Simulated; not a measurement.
# Ge2Te5 at 3 levels of theory: results, times and hardware

Ge2Te5 has 7 atoms, and is taken here as neutral and with spin multiplicity 3, which need not be its ground state. A run at the PBE0-D4/def2-SVP level (194 basis functions) needed 72 s, on 4 threads of an Arm Neoverse V1. Every run below took under five minutes.

Neighbour distances: Te–Te 2.74 to 2.84 Å, Ge–Te 2.51 to 2.58 Å. Single points, computed with an electronic-structure code. Settings: def2-SVP (194 functions); unrestricted; no search from other starts; core potential. Hardware for each run: 4 threads of an Arm Neoverse V1.
- PBE-D4 (started from an earlier run): 17 s; energy −5493.10589 hartree
- r²SCAN-D4 (started from an earlier run): 80 s; energy −5494.24017 hartree
- PBE0-D4: 72 s; energy −5493.26465 hartree

No ratio to PBE-D4 is drawn for r²SCAN-D4 or PBE0-D4, because of different settings or a start from an earlier run.

The PBE0-D4 run was launched with `dft run in.yaml --threads 4 --pin off --events-out ev --progress --plain --max-ram 4787MiB`.

Times are wall-clock times, each measured once on a shared host, where other jobs can slow it. The times of the program are those of a development build of December 2026. The results hold for the settings shown, and need not be converged.
